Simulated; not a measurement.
CuH4O2Cl2: results and run times by method

CuH4O2Cl2 has 9 atoms, and is taken here as neutral and with spin multiplicity 2. A run at the CCSD(T)/def2-SVP level (115 basis functions) needed 46 s, on 4 threads of an Arm Neoverse V1, building on an earlier run.

Neighbour distances: Cu–Cl 2.23 Å, Cu–O 2.09 Å, O–H 0.98 to 1.00 Å. Single points, computed with an electronic-structure code. Settings: unrestricted. Each run used 4 threads of an Arm Neoverse V1.

Method        Basis                        Energy (hartree)  Correlation energy (hartree)  Dipole (D)  Wall time  Notes
LDA           def2-TZVP (205 functions)    −2707.15398       –                             –           2.1 s      no search from other starts; started from an earlier run
PBE-D4        def2-TZVP (205 functions)    −2713.20691       –                             –           4.2 s      no search from other starts; started from an earlier run
r²SCAN-D4     def2-TZVP (205 functions)    −2713.84273       –                             –           11 s       no search from other starts; started from an earlier run
HF            def2-TZVP (205 functions)    −2710.21750       –                             –           14 s       no search from other starts; started from an earlier run
B3LYP-D4      6-31G (79 functions)         −2713.56032       –                             –           3.0 s      no search from other starts
CAM-B3LYP-D4  def2-TZVP (205 functions)    −2714.06563       –                             –           9.5 s      no search from other starts; started from an earlier run
PBE0-D4       def2-TZVP (205 functions)    −2713.27298       –                             6.22        9.5 s      no search from other starts; started from an earlier run; also forces
PBE-QIDH      def2-mTZVPP (155 functions)  −2712.77023       –                             –           16 s       17 frozen orbitals
MP2           def2-TZVP (205 functions)    −2711.45075       −1.23324                      –           7.0 s      21 frozen orbitals; no search from other starts; started from an earlier run
RPA@PBE       def2-TZVP (205 functions)    −2712.00400       −1.94525                      –           8.5 s      21 frozen orbitals; no search from other starts; started from an earlier run
CCSD(T)       def2-SVP (115 functions)     −2710.46008       −0.97322                      –           46 s       21 frozen orbitals; no search from other starts; started from an earlier run

No ratio to PBE-D4/def2-TZVP is drawn for the higher levels, because of different settings or a start from an earlier run.

The CCSD(T)/def2-SVP run was launched with:
    dft run in.yaml --threads 4 --pin off --events-out ev --progress --plain --max-ram 4787MiB

Times are wall-clock times, each measured once on a host shared with other jobs, which makes it rough. The times of the program are those of a development build of December 2026. Unless noted, its times include a search for a lower state from other starts. Results belong to these settings; their convergence is not shown here.
